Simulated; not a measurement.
Ga11O17Cl at 3 levels of theory: results, times and hardware

The system is a supercell of composition Ga11O17Cl with a charge of −2 per cell. A run at the HSE06 level (29 atoms, 1×1×1 shifted k mesh) took 15 s, on 8 threads of an Intel Xeon Platinum 8488C (Sapphire Rapids), building on an earlier run.

Cell: 29 atoms, edges of 9.250, 5.877 and 6.416 Å, angles of 103.3°, 103.9° and 90°, 11.34 Å³ per atom. Single points with forces, run with an electronic-structure code. Settings: a 1×1×1 shifted k mesh; no spin polarisation. Each one ran with 8 threads of an Intel Xeon Platinum 8488C (Sapphire Rapids).

Method  Basis                         Gap (eV)  Largest force (eV/Å)  Wall time  Notes
PBE     PAW (an earlier set), 550 eV  3.85      0.018                 2.9 s
r²SCAN  PAW (an earlier set), 500 eV  4.45      0.365                 3.6 s
HSE06   PAW (an earlier set), 420 eV  5.70      0.460                 15 s       started from an earlier run; also populations and analysis of states

No ratio to PBE is drawn for r²SCAN or HSE06, since the runs differ in settings. At one k point in this cell, the results of HSE06 may be off.

The HSE06 run was launched with:
    dft run input.yaml --threads 8 --pin off --max-ram 18841MiB --backend cpu --events-out ev --progress --plain --runs-dir out

Each time is the wall time of a single run on a host shared with other jobs, which makes it rough. The times of the program are those of a development build of December 2026. Gaps lie between the cell's highest filled and lowest empty level on the k mesh. The 1×1×1 mesh is coarse, and a denser one would cost more. Results belong to these settings; their convergence is not shown here.
